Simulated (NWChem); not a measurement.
# The cost of calculations on C2FNSe

C2FNSe (SMILES N#CC(F)=[Se]) has 5 atoms, and is taken here as neutral and with spin multiplicity 1. A run at the B3LYP/6-31G* level (88 basis functions) finished in 28 s in NWChem, on 1 thread of an Intel Xeon 6975P-C (Granite Rapids). Every run below took under a minute.

Neighbour distances: C–Se 1.76 Å, C–F 1.33 Å, C–N 1.15 Å, C–C 1.41 Å. Single points with forces, run with NWChem 7.3.0. Each one ran with 1 thread of an Intel Xeon 6975P-C (Granite Rapids).
- HF (3-21G, 58 functions): 5.1 s; energy −2616.77446 hartree, HOMO–LUMO gap 9.66 eV, dipole 1.36 D
- B3LYP (6-31G*, 88 functions): 28 s; energy −2632.02143 hartree, HOMO–LUMO gap 3.27 eV, dipole 1.58 D

No cost ratio is given, since the runs differ in settings.

The B3LYP/6-31G* run was launched with `python run.py`.

Each time is the wall time of a single run on a host shared with other jobs, which makes it rough. Results belong to these settings; their convergence is not shown here.
